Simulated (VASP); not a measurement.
Timings for CrIr3: LDA, r²SCAN and more

The system is a crystal of composition CrIr3. A relaxation of cell and atoms at the r²SCAN-D4 level (4 atoms, 5×5×5 k mesh) took 5.6 min in VASP, with 1 MPI rank on an AMD EPYC (Zen 5). Every run below took under ten minutes.

Starting cell: 4 atoms, space group Pm-3m, edges of 3.814 Å, angles of 90°, 13.87 Å³ per atom. Relaxations of cell and atoms, computed with VASP 6.6.1. Further output: populations. Settings: a 5×5×5 k mesh; spin-polarised. Each run used 1 MPI rank on an AMD EPYC (Zen 5).

Method     Basis                    Relaxed volume (Å³/atom)  Gap (eV)  Net moment (μB)  Wall time
LDA        PAW (Cr_pv, Ir), 500 eV  13.23                     none      0.00             82 s
PBEsol     PAW (Cr_pv, Ir), 500 eV  13.50                     none      1.35             70 s
r²SCAN-D4  PAW (Cr_pv, Ir), 550 eV  13.75                     none      1.50             5.6 min

No ratio to LDA is drawn for r²SCAN-D4, since the runs differ in settings. The time of r²SCAN-D4 includes a first relaxation with PBE, which took 54 s.

Each step of the r²SCAN-D4 run was launched with:
    mpirun -np 1 vasp_std > vasp.out

Each time is the wall time of a single run on a shared host, where other jobs can slow it. Some runs may not have reached the lowest state. Results belong to these settings; their convergence is not shown here.
